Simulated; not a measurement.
The cost of calculations on PtAu2

PtAu2 has 3 atoms, and is taken here as neutral and with spin multiplicity 3, which need not be its ground state. A run at the CCSD(T)/def2-TZVP level (120 basis functions) needed 3.5 min, on 2 threads of an Arm Neoverse V1, building on an earlier run.

Neighbour distances: Au–Au 2.89 Å, Pt–Au 2.60 to 2.62 Å. Single points, run with an electronic-structure code. Settings: def2-TZVP (120 functions); unrestricted; no search from other starts; core potential; started from an earlier run. Each one ran with 2 threads of an Arm Neoverse V1.

Method     Energy (hartree)  Correlation energy (hartree)  Wall time  Notes
LDA        −390.24846        –                             5.5 s
PBE-D4     −390.94147        –                             12 s
B97M-V     −390.75950        –                             64 s
r²SCAN-D4  −390.96985        –                             29 s
HF         −388.00751        –                             3.8 s
B3LYP-D4   −390.95044        –                             18 s
BHLYP-D4   −390.38327        –                             21 s
LC-ωPBE    −390.81587        –                             19 s
B2PLYP     −390.21068        –                             23 s       no frozen orbitals
RPA@PBE    −389.55279        −1.65313                      12 s       no frozen orbitals
CCSD(T)    −389.19389        −1.18637                      3.5 min    no frozen orbitals

No ratio to PBE-D4 is drawn for the higher levels, because of different settings or a start from an earlier run.

The CCSD(T) run was launched with:
    dft run in.yaml --threads 2 --pin off --events-out ev --progress --plain --max-ram 4352MiB

Each time is the wall time of a single run on a host shared with other jobs, which makes it rough. The times of the program are those of a development build of December 2026. Results belong to these settings; their convergence is not shown here.
